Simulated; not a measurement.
# SnH3O2Cl3 at 2 levels of theory: results, times and hardware

SnH3O2Cl3 has 9 atoms, and is taken here as neutral and with spin multiplicity 1. A geometry optimisation at the PBE0/def2-SVP level (123 basis functions) finished in 16 s, on 4 threads of an Intel Xeon 6975P-C (Granite Rapids). Every run below took under a minute.

Neighbour distances at the start: Sn–Cl 2.30 to 2.39 Å, Sn–O 1.96 Å, O–H 0.97 to 0.98 Å. No bond of normal length joins SnHOCl3 and H2O, which come within 2.57 Å. Geometry optimisation, run with an electronic-structure code. Settings: def2-SVP (123 functions); core potential. PBE0 took 16 s on 4 threads of an Intel Xeon 6975P-C (Granite Rapids). Result: energy −1746.14199 hartree, dipole 3.66 D.

Neighbour distances at the start: Sn–Cl 2.36 to 2.41 Å, Sn–O 1.99 Å, O–H 0.98 to 0.99 Å. No bond of normal length joins SnHOCl3 and H2O, which come within 1.92 Å. Geometry optimisation, run with an electronic-structure code. Settings: def2-SVP (123 functions); core potential. BLYP-D4 took 14 s on 4 threads of an Arm Neoverse V2. Result: energy −1746.67159 hartree, dipole 3.66 D.

The PBE0 run was launched with `dft run input.yaml --threads 4 --pin off --max-ram 5120MiB --backend cpu --events-out ev --progress --plain --runs-dir out`.

Times are wall-clock times, each measured once on a host shared with other jobs, which makes it rough. The times of the program are those of a development build of December 2026. Unless noted, its times include a search for a lower state from other starts. Results belong to these settings; their convergence is not shown here.
